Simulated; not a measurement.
# SiSF3 at 4 levels of theory: results, times and hardware

SiSF3 (SMILES F[Si](F)(F)[S]) has 5 atoms, and is taken here as neutral and with spin multiplicity 2. A run at the MP2/def2-TZVPP level (177 basis functions) took 20 s, on 1 thread of an Intel Xeon 6975P-C (Granite Rapids).

Neighbour distances: Si–S 2.12 Å, Si–F 1.59 Å. Single points, run with an electronic-structure code. Settings: unrestricted. Hardware for each run: 1 thread of an Intel Xeon 6975P-C (Granite Rapids).

| Method | Basis | Energy (hartree) | Correlation energy (hartree) | Dipole (D) | Wall time | Notes |
| --- | --- | --- | --- | --- | --- | --- |
| PBE0 | def2-TZVPD (209 functions) | −987.02440 | – | 1.11 | 44 s | also forces |
| MP2 | def2-TZVPP (177 functions) | −986.15967 | −0.99365 | – | 20 s | 13 frozen orbitals |
| CCSD(T) | def2-SVP (78 functions) | −985.29207 | −0.77527 | – | 12 s | 13 frozen orbitals |

No ratio to PBE0/def2-TZVPD is drawn for MP2/def2-TZVPP or CCSD(T)/def2-SVP, since the runs differ in settings.

Another geometry was used too. Neighbour distances: Si–S 2.09 Å, Si–F 1.58 Å. Single point, run with an electronic-structure code. Settings: def2-SVP (78 functions); unrestricted; no search from other starts. r²SCAN-D4 took 11 s on 1 thread of an Intel Xeon 6975P-C (Granite Rapids). Result: energy −986.75614 hartree.

The MP2/def2-TZVPP run was launched with `dft run input.yaml --threads 1 --pin off --max-ram 2610MiB --events-out events.jsonl --progress --plain --runs-dir runs`.

Each time is the wall time of a single run on a shared host, where other jobs can slow it. The times of the program are those of a development build of December 2026. Unless noted, its times include a search for a lower state from other starts. The results hold for the settings shown, and need not be converged.
